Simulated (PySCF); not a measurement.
# The cost of calculations on C2H11B5

C2H11B5 has 18 atoms, and is taken here as neutral and with spin multiplicity 1. An NMR calculation at the PBE0/pcSseg-1 level (174 basis functions) finished in 14 s in PySCF, on 1 thread of an AMD EPYC 9R45 (Zen 5). Every run below took under a minute.

Neighbour distances include: C–C 1.33 Å, B–C 1.56 Å, B–B 1.63 to 1.88 Å, C–H 1.08 to 1.09 Å. NMR calculation, run with PySCF 2.14.0 (with in-house routines). Settings: pcSseg-1 (174 functions); density fitting. PBE0 took 14 s on 1 thread of an AMD EPYC 9R45 (Zen 5). Result: mean C shielding 45.1 ppm, mean H shielding 28.31 ppm, HOMO–LUMO gap 5.86 eV.

Neighbour distances include: C–C 1.33 Å, B–C 1.56 Å, B–B 1.63 to 1.88 Å, C–H 1.08 to 1.09 Å. NMR calculation, computed with PySCF 2.14.0 (with in-house routines). Settings: pcSseg-1 (174 functions); density fitting. BP86 took 36 s on 1 thread of an Arm Neoverse V1. Result: mean C shielding 41.6 ppm, mean H shielding 28.18 ppm, HOMO–LUMO gap 3.95 eV.

Each time is the wall time of a single run on a host shared with other jobs, which makes it rough. Results belong to these settings; their convergence is not shown here.
